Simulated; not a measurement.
# What r²SCAN and CCSD(T) cost for C6H6ClF

C6H6ClF (SMILES CC1=CC(Cl)C=C1F) has 14 atoms, and is taken here as neutral and with spin multiplicity 1. A run at the CCSD(T)/def2-SVP level (146 basis functions) finished in 29 s, on 4 threads of an Arm Neoverse V2. Every run below took under a minute.

Neighbour distances: C–Cl 1.82 Å, C–F 1.34 Å, C–C 1.35 to 1.51 Å, C–H 1.09 to 1.11 Å. Single points, run with an electronic-structure code. Each one ran with 4 threads of an Arm Neoverse V2.

| Method | Basis | Energy (hartree) | Correlation energy (hartree) | Wall time | Notes |
| --- | --- | --- | --- | --- | --- |
| MP2 | def2-TZVPP (343 functions) | −791.13271 | −1.39871 | 9.3 s | 12 frozen orbitals |
| CCSD(T) | def2-SVP (146 functions) | −790.40945 | −1.21219 | 29 s | 12 frozen orbitals |

No cost ratio is given, since the runs differ in settings.

Another geometry was used too. Neighbour distances: C–Cl 1.79 Å, C–F 1.34 Å, C–C 1.34 to 1.50 Å, C–H 1.07 to 1.09 Å. Single point, computed with an electronic-structure code. Settings: def2-SVP (146 functions); no search from other starts. r²SCAN-D4 took 1.7 s on 4 threads of an Arm Neoverse V2. Result: energy −791.65291 hartree.

The CCSD(T)/def2-SVP run was launched with `dft run input.yaml --threads 4 --pin off --max-ram 7830MiB --events-out events.jsonl --progress --plain --runs-dir runs`.

Each time is the wall time of a single run on a host shared with other jobs, which makes it rough. The times of the program are those of a development build of December 2026. Unless noted, its times include a search for a lower state from other starts. Results belong to these settings; their convergence is not shown here.
